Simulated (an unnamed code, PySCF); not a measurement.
# The cost of calculations on C5H12

C5H12 (SMILES CC(C)(C)C) has 17 atoms, and is taken here as neutral and with spin multiplicity 1. A run at the CCSD(T)/def2-TZVPP level (323 basis functions) finished in 32 s in the unnamed code, on one NVIDIA H100 GPU and 2 threads of an AMD EPYC 7R13 (Zen 3).

Neighbour distances: C–C 1.53 Å, C–H 1.09 Å. Single points, computed with the unnamed code.

| Method | Basis | Energy (hartree) | Correlation energy (hartree) | HOMO–LUMO gap (eV) | Wall time | Hardware | Notes |
| --- | --- | --- | --- | --- | --- | --- | --- |
| LDA | def2-TZVPP (323 functions) | −195.93770 | – | 7.73 | 17 s | 1 × NVIDIA H100 + 2 threads, AMD EPYC 7R13 (Zen 3) |  |
| revPBE-D4 | def2-TZVPP (323 functions) | −197.81442 | – | 7.91 | 15 s | 1 × NVIDIA H100 + 2 threads, AMD EPYC 7R13 (Zen 3) |  |
| B97M-V | def2-TZVPP (323 functions) | −197.85059 | – | 8.34 | 17 s | 1 × NVIDIA H100 + 2 threads, AMD EPYC 7R13 (Zen 3) |  |
| r²SCAN-D4 | def2-TZVPP (323 functions) | −197.71586 | – | 8.82 | 18 s | 1 × NVIDIA H100 + 2 threads, AMD EPYC 7R13 (Zen 3) | also forces |
| HF | 3-21G (69 functions) | −195.25574 | – | 18.68 | 1.5 s | 1 thread, Arm Neoverse V2 |  |
| HSE06-D4 | def2-TZVPP (323 functions) | −197.58763 | – | 9.21 | 18 s | 1 × NVIDIA H100 + 2 threads, AMD EPYC 7R13 (Zen 3) |  |
| PBE0-D4 | def2-TZVPP (323 functions) | −197.60172 | – | 9.98 | 15 s | 1 × NVIDIA H100 + 2 threads, AMD EPYC 7R13 (Zen 3) |  |
| r²SCAN0-D4 | def2-TZVPP (323 functions) | −197.70426 | – | 10.62 | 16 s | 1 × NVIDIA H100 + 2 threads, AMD EPYC 7R13 (Zen 3) |  |
| PBE-QIDH | def2-TZVPP (323 functions) | −197.57082 | – | – | 19 s | 1 × NVIDIA H100 + 2 threads, AMD EPYC 7R13 (Zen 3) | 5 frozen orbitals |
| MP2 | def2-QZVPP (645 functions) | −197.37075 | −0.95296 | – | 45 s | 1 × NVIDIA H100 + 2 threads, AMD EPYC 7R13 (Zen 3) | 5 frozen orbitals |
| RPA@PBE | def2-TZVPP (323 functions) | −197.88964 | −1.52690 | – | 25 s | 1 × NVIDIA H100 + 2 threads, AMD EPYC 7R13 (Zen 3) | 5 frozen orbitals |
| CCSD(T) | def2-TZVPP (323 functions) | −197.40271 | −0.99438 | – | 32 s | 1 × NVIDIA H100 + 2 threads, AMD EPYC 7R13 (Zen 3) | 5 frozen orbitals |

No ratio to LDA/def2-TZVPP is drawn for the higher levels, because of different settings or a GPU on a shared host. A busy host probably lengthened several of these runs.

The geometry is the same as above. Single points with forces, run with PySCF 2.14.0. Each one ran with 1 thread of an Arm Neoverse V2.

| Method | Basis | Energy (hartree) | HOMO–LUMO gap (eV) |
| --- | --- | --- | --- |
| PBE | 6-311G** (162 functions) | −197.52489 | 8.06 |
| r²SCAN | cc-pVDZ (130 functions) | −197.64372 | 9.19 |
| HF | def2-SVP (130 functions) | −196.19658 | 16.81 |
| PBE0 | def2-SVP (130 functions) | −197.37820 | 10.53 |

Neighbour distances at the start: C–C 1.54 Å, C–H 1.11 Å. Geometry optimisations, run with the unnamed code.

| Method | Basis | Energy (hartree) | Wall time | Hardware |
| --- | --- | --- | --- | --- |
| LDA | def2-SVP (130 functions) | −195.71839 | 23 s | 4 threads, Intel Xeon at 2.5 GHz (Skylake/Cascade Lake) |
| r²SCAN-D4 | def2-TZVP (227 functions) | −197.71122 | 28 s | 4 threads, Intel Xeon Platinum 8259CL (Cascade Lake) |
| B3LYP-D4 | def2-TZVP (227 functions) | −197.86923 | 27 s | 4 threads, Intel Xeon Platinum 8259CL (Cascade Lake) |

No ratio to LDA/def2-SVP is drawn for r²SCAN-D4/def2-TZVP or B3LYP-D4/def2-TZVP, since the runs differ in hardware and settings.

The CCSD(T)/def2-TZVPP run was launched with `dft run in.yaml --threads 2 --pin off --events-out ev --progress --plain --max-ram 32768MiB --backend cuda --devices 0, --max-vram 18GiB`.

Each time is the wall time of a single run on a host shared with other jobs, which makes it rough. Other jobs may have used the GPU too. The times of the unnamed code are those of a development build of December 2026. Unless noted, its times include a search for a lower state from other starts. The results hold for the settings shown, and need not be converged.
